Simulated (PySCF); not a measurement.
# How long does G₀W₀@PBE0 take for C2HF2Ga?

The system is C2HF2Ga in a periodic box. A run at the G₀W₀@PBE0 level (6 atoms, 1×1×1 k mesh) finished in 61 s in PySCF, on 2 threads of an Intel Xeon 6975P-C (Granite Rapids), building on an earlier run.

Cell: 6 atoms, edges of 10.000, 13.000 and 15.000 Å, angles of 90°. Single points, computed with PySCF 2.14.0. Settings: Gaussian basis pob-tzvp-rev2 (all-electron); a 1×1×1 k mesh; no spin polarisation; integrals read from an earlier run. Each run used 2 threads of an Intel Xeon 6975P-C (Granite Rapids).
- RPA@PBE (13 frozen bands; time includes a second solve with a finite-size correction): 53 s; correlation energy −6.139 eV/atom
- G₀W₀@PBE0 (13 frozen bands): 61 s; gap 12.68 eV

No cost ratio is given, because of a start from an earlier run. The 12.68 eV of G₀W₀@PBE0 is a quasiparticle gap; its starting point has 8.05 eV.

The G₀W₀@PBE0 run was launched with `OMP_NUM_THREADS=2 python -u run.py > log`.

Each time is the wall time of a single run on a shared host, where other jobs can slow it. Gaps lie between the cell's highest filled and lowest empty level on the k mesh. Results belong to these settings; their convergence is not shown here.
